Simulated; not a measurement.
How long does CCSD(T) take for C2Cl2NiO2?

C2Cl2NiO2 has 7 atoms, and is taken here with a charge of +1 and with spin multiplicity 4, which need not be its ground state. A run at the CCSD(T)/def2-SVP level (123 basis functions) finished in 3.0 min, on 4 threads of an Arm Neoverse V1, building on an earlier run.

Neighbour distances: Ni–Cl 2.19 Å, Ni–C 1.97 Å, C–O 1.13 Å. Single points, computed with an electronic-structure code. Settings: unrestricted; no search from other starts. Hardware for each run: 4 threads of an Arm Neoverse V1.

Method     Basis                      Energy (hartree)  Correlation energy (hartree)  Wall time  Notes
PBE-D4     def2-TZVP (243 functions)  −2654.43209       –                             14 s       started from an earlier run
r²SCAN-D4  def2-TZVP (243 functions)  −2655.08724       –                             31 s       started from an earlier run
PBE0-D4    def2-TZVP (243 functions)  −2654.45292       –                             36 s
CCSD(T)    def2-SVP (123 functions)   −2651.67603       −1.26292                      3.0 min    19 frozen orbitals; started from an earlier run

No ratio to PBE-D4/def2-TZVP is drawn for r²SCAN-D4/def2-TZVP, PBE0-D4/def2-TZVP or CCSD(T)/def2-SVP, because of different settings or a start from an earlier run. The T1 diagnostic reaches 0.059, so coupled cluster is less dependable here than usual.

The CCSD(T)/def2-SVP run was launched with:
    dft run in.yaml --threads 4 --pin off --events-out ev --progress --plain --max-ram 8704MiB

Each time is the wall time of a single run on a shared host, where other jobs can slow it. The program was a development build of December 2026, and later builds may differ in speed. The results hold for the settings shown, and need not be converged.
